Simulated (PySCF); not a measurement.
# C8H10O2S: results and run times by method

C8H10O2S (SMILES O=S1(=O)C=CC(C2CCC2)=C1) has 21 atoms, and is taken here as neutral and with spin multiplicity 1. An NMR calculation at the PBE0/pcSseg-1 level (244 basis functions) needed 21 s in PySCF, on 2 threads of an AMD EPYC 9R45 (Zen 5). Every run below took under five minutes.

Neighbour distances: S–O 1.46 Å, C–S 1.78 to 1.79 Å, C–C 1.33 to 1.55 Å, C–H 1.09 to 1.11 Å. NMR calculations, computed with PySCF 2.14.0 (with in-house routines). Settings: density fitting. Hardware for each run: 2 threads of an AMD EPYC 9R45 (Zen 5).

| Method | Basis | Mean C shielding (ppm) | Mean H shielding (ppm) | HOMO–LUMO gap (eV) | Wall time | Notes |
| --- | --- | --- | --- | --- | --- | --- |
| CAM-B3LYP | pcSseg-2 (543 functions) | 93.4 | 27.94 | 7.56 | 2.0 min |  |
| PBE0 | pcSseg-1 (244 functions) | 99.7 | 27.93 | 5.17 | 21 s | also field gradients |

No cost ratio is given, since the runs differ in settings.

Times are wall-clock times, each measured once on a host shared with other jobs, which makes it rough. Results belong to these settings; their convergence is not shown here.
